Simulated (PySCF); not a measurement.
# How long does PBE0 take for C2H5OS?

C2H5OS (SMILES OCC[S-]) has 9 atoms, and is taken here with a charge of −1 and with spin multiplicity 1. An NMR calculation at the PBE0/pcSseg-1 level (100 basis functions) finished in 5.7 s in PySCF, on 1 thread of an Arm Neoverse V1. Every run below took under ten seconds.

Neighbour distances include: C–S 1.81 Å, C–O 1.40 Å, C–C 1.53 Å, O–H 1.01 Å. NMR calculations, run with PySCF 2.14.0 (with in-house routines). Settings: density fitting. Each one ran with 1 thread of an Arm Neoverse V1.
- BP86 (pcSseg-1, 100 functions; also field gradients and a triplet excitation): 8.4 s; mean C shielding 126.0 ppm, mean H shielding 27.63 ppm, HOMO–LUMO gap 4.03 eV
- PBE0 (pcSseg-1, 100 functions; also field gradients): 5.7 s; mean C shielding 134.0 ppm, mean H shielding 27.85 ppm, HOMO–LUMO gap 5.88 eV
- WP04 (Sadlej pVTZ, 149 functions): 9.0 s; mean C shielding 135.1 ppm, mean H shielding 28.21 ppm, HOMO–LUMO gap 3.62 eV

No ratio to BP86/pcSseg-1 is drawn for PBE0/pcSseg-1 or WP04, since the runs differ in settings.

Times are wall-clock times, each measured once on a host shared with other jobs, which makes it rough. The results hold for the settings shown, and need not be converged.
